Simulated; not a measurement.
# TiVB4 at 3 levels of theory: results, times and hardware

The system is a crystal of composition TiVB4. A run at the r²SCAN level (6 atoms, 12×12×6 k mesh) took 2.4 min, on 1 thread of an Intel Xeon at 2.5 GHz (Skylake/Cascade Lake). Every run below took under five minutes.

Cell: 6 atoms, space group P6/mmm, edges of 3.014, 3.014 and 6.245 Å, angles of 90°, 90° and 120°, 8.19 Å³ per atom. Single points with forces, stress, bands on a path, DOS, Bader charges and populations, computed with an electronic-structure code. Settings: a 12×12×6 k mesh; no spin polarisation. Each one ran with 1 thread of an Intel Xeon at 2.5 GHz (Skylake/Cascade Lake).
- PBE (plane waves to 420 eV with PAW): 2.3 min; no gap, pressure 0.0 GPa, largest force 0.000 eV/Å
- PBEsol (plane waves to 420 eV with PAW; also fields on a grid): 2.1 min; no gap, pressure −5.8 GPa, largest force 0.014 eV/Å
- r²SCAN (plane waves to 500 eV with PAW; also fields on a grid): 2.4 min; no gap, pressure −2.3 GPa, largest force 0.027 eV/Å

No ratio to PBE is drawn for r²SCAN, since the runs differ in settings.

The r²SCAN run was launched with `dft run input.yaml --threads 1 --pin off --max-ram 2560MiB --backend cpu --events-out ev --progress --plain --runs-dir out`.

Times are wall-clock times, each measured once on a shared host, where other jobs can slow it. The program was a development build of December 2026, and later builds may differ in speed. Results belong to these settings; their convergence is not shown here.
